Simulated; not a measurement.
# C4H9GeNO at 2 levels of theory: results, times and hardware

C4H9GeNO (SMILES C[C]([GeH3])=CNC=O) has 16 atoms, and is taken here as neutral and with spin multiplicity 1. A run at the r²SCAN-D4/def2-SVP level (161 basis functions) took 2.6 s, on 4 threads of an Arm Neoverse V1. Every run below took under ten seconds.

Neighbour distances include: Ge–C 1.97 Å, C–O 1.21 Å, C–N 1.34 to 1.41 Å, C–C 1.33 to 1.50 Å. Single points, computed with an electronic-structure code. Hardware for each run: 4 threads of an Arm Neoverse V1.

| Method | Basis | Energy (hartree) | Wall time | Notes |
| --- | --- | --- | --- | --- |
| r²SCAN-D4 | def2-SVP (161 functions) | −2364.15636 | 2.6 s | no search from other starts |
| HF | STO-3G (57 functions) | −2334.15235 | 0.30 s |  |

No cost ratio is given, since the runs differ in settings.

The r²SCAN-D4/def2-SVP run was launched with `dft run input.yaml --threads 4 --pin off --max-ram 7830MiB --events-out events.jsonl --progress --plain --runs-dir runs`.

Times are wall-clock times, each measured once on a host shared with other jobs, which makes it rough. The program was a development build of December 2026, and later builds may differ in speed. Unless noted, its times include a search for a lower state from other starts. The results hold for the settings shown, and need not be converged.
